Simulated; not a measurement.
C3H8AlK: results and run times by method

C3H8AlK has 13 atoms, and is taken here as neutral and with spin multiplicity 1. A run at the r²SCAN-D4/def2-SVP level (124 basis functions) finished in 4.8 s, on 2 threads of an Arm Neoverse N1. Every run below took under ten seconds.

Neighbour distances include: K–Al 3.11 Å, K–C 2.93 to 3.24 Å, Al–C 1.99 to 2.04 Å, C–C 1.34 Å. Single points, computed with an electronic-structure code. Hardware for each run: 2 threads of an Arm Neoverse N1.

Method     Basis                     Energy (hartree)  Wall time  Notes
r²SCAN-D4  def2-SVP (124 functions)  −961.08308        4.8 s      no search from other starts
HF         STO-3G (45 functions)     −948.92810        0.36 s

No ratio is drawn from the two times, since the runs differ in settings.

The r²SCAN-D4/def2-SVP run was launched with:
    dft run input.yaml --threads 2 --pin off --max-ram 4350MiB --events-out events.jsonl --progress --plain --runs-dir runs

Times are wall-clock times, each measured once on a shared host, where other jobs can slow it. The times of the program are those of a development build of December 2026. Unless noted, its times include a search for a lower state from other starts. The results hold for the settings shown, and need not be converged.
